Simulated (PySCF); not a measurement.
# How long does PBE0 take for C4H4F4O2?

C4H4F4O2 (SMILES O=C(CCF)OC(F)(F)F) has 14 atoms, and is taken here as neutral and with spin multiplicity 1. An NMR calculation at the PBE0/pcSseg-1 level (190 basis functions) needed 63 s in PySCF, on 1 thread of an Intel Xeon at 2.5 GHz. Every run below took under five minutes.

Neighbour distances: C–F 1.32 to 1.37 Å, C–O 1.19 to 1.37 Å, C–C 1.49 to 1.51 Å, C–H 1.10 Å. TDDFT calculation with polarisability, run with PySCF 2.14.0 (with in-house routines). Settings: def2-SVPD (250 functions); density fitting; continuum solvent, dimethylsulfoxide. CAM-B3LYP (6 singlets) took 2.1 min on 1 thread of an Intel Xeon at 2.5 GHz. Result: lowest singlet excitation 5.98 eV, HOMO–LUMO gap 11.06 eV.

The geometry is the same as above. NMR calculation, computed with PySCF 2.14.0 (with in-house routines). Settings: pcSseg-1 (190 functions); density fitting; continuum solvent, dimethylsulfoxide. PBE0 took 63 s on 1 thread of an Intel Xeon at 2.5 GHz. Result: mean C shielding 81.1 ppm, mean H shielding 27.28 ppm, HOMO–LUMO gap 8.44 eV.

Each time is the wall time of a single run on a shared host, where other jobs can slow it. The results hold for the settings shown, and need not be converged.
